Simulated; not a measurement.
CH5GaS at 3 levels of theory: results, times and hardware

CH5GaS has 8 atoms, and is taken here with a charge of +1 and with spin multiplicity 2. A run at the PBE0-D4/def2-TZVP level (146 basis functions) took 3.0 s, on 4 threads of an Arm Neoverse V2, building on an earlier run.

Neighbour distances: Ga–S 2.18 Å, C–S 1.82 Å, Ga–H 1.56 to 1.57 Å, C–H 1.09 Å. Single points, computed with an electronic-structure code. Settings: def2-TZVP (146 functions); unrestricted; no search from other starts; started from an earlier run. Each one ran with 4 threads of an Arm Neoverse V2.

Method     Energy (hartree)  Wall time
PBE-D4     −2363.34343       2.4 s
r²SCAN-D4  −2363.80110       4.6 s
PBE0-D4    −2363.42437       3.0 s

No ratio to PBE-D4 is drawn for r²SCAN-D4 or PBE0-D4, because of a start from an earlier run.

The PBE0-D4 run was launched with:
    dft run in.yaml --threads 4 --pin off --events-out ev --progress --plain --max-ram 3916MiB

Times are wall-clock times, each measured once on a host shared with other jobs, which makes it rough. The program was a development build of December 2026, and later builds may differ in speed. The results hold for the settings shown, and need not be converged.
